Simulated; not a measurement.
# C3H5BO: results and run times by method

C3H5BO has 10 atoms, and is taken here as neutral and with spin multiplicity 1. A run at the CCSD(T)/def2-TZVPP level (225 basis functions) finished in 2.4 min, on 2 threads of an Arm Neoverse V1.

Neighbour distances include: C–O 1.40 Å, C–C 1.36 to 1.50 Å, B–C 1.50 to 1.84 Å, O–H 0.96 Å. Single points, computed with an electronic-structure code. Each one ran with 2 threads of an Arm Neoverse V1.

| Method | Basis | Energy (hartree) | Correlation energy (hartree) | HOMO–LUMO gap (eV) | Dipole (D) | Wall time | Notes |
| --- | --- | --- | --- | --- | --- | --- | --- |
| LDA | def2-TZVPP (225 functions) | −215.50543 | – | 4.42 | – | 1.7 s |  |
| revPBE-D4 | def2-TZVPP (225 functions) | −217.37405 | – | 4.52 | – | 2.9 s |  |
| B97M-V | def2-TZVPP (225 functions) | −217.40867 | – | 5.15 | – | 14 s |  |
| r²SCAN-D4 | def2-TZVPP (225 functions) | −217.28897 | – | 5.01 | 2.27 | 7.0 s | also forces |
| HSE06-D4 | def2-TZVPP (225 functions) | −217.14970 | – | 6.12 | – | 3.7 s |  |
| PBE0-D4 | def2-TZVPP (225 functions) | −217.16217 | – | 6.91 | – | 3.6 s |  |
| r²SCANh-D4 | def2-TZVPP (225 functions) | −217.27910 | – | 5.90 | – | 6.5 s |  |
| B2PLYP | def2-TZVPP (225 functions) | −217.23095 | – | – | – | 7.5 s | 5 frozen orbitals |
| MP2 | def2-QZVPP (435 functions) | −216.95499 | −0.87107 | – | – | 30 s | 5 frozen orbitals |
| RPA@PBE | def2-TZVPP (225 functions) | −217.33939 | −1.31330 | – | – | 8.0 s | 5 frozen orbitals |
| CCSD(T) | def2-TZVPP (225 functions) | −216.95491 | −0.88082 | – | – | 2.4 min | 5 frozen orbitals |

On like hardware and at like settings, B2PLYP/def2-TZVPP took about 4.4 times as long as LDA/def2-TZVPP, RPA@PBE/def2-TZVPP about 4.7 times and CCSD(T)/def2-TZVPP about 86 times. No ratio to LDA/def2-TZVPP is drawn for r²SCAN-D4/def2-TZVPP or MP2/def2-QZVPP, since the runs differ in settings.

The CCSD(T)/def2-TZVPP run was launched with `dft run in.yaml --threads 2 --pin off --events-out ev --progress --plain --max-ram 4352MiB`.

Each time is the wall time of a single run on a host shared with other jobs, which makes it rough. The program was a development build of December 2026, and later builds may differ in speed. Unless noted, its times include a search for a lower state from other starts. The results hold for the settings shown, and need not be converged.
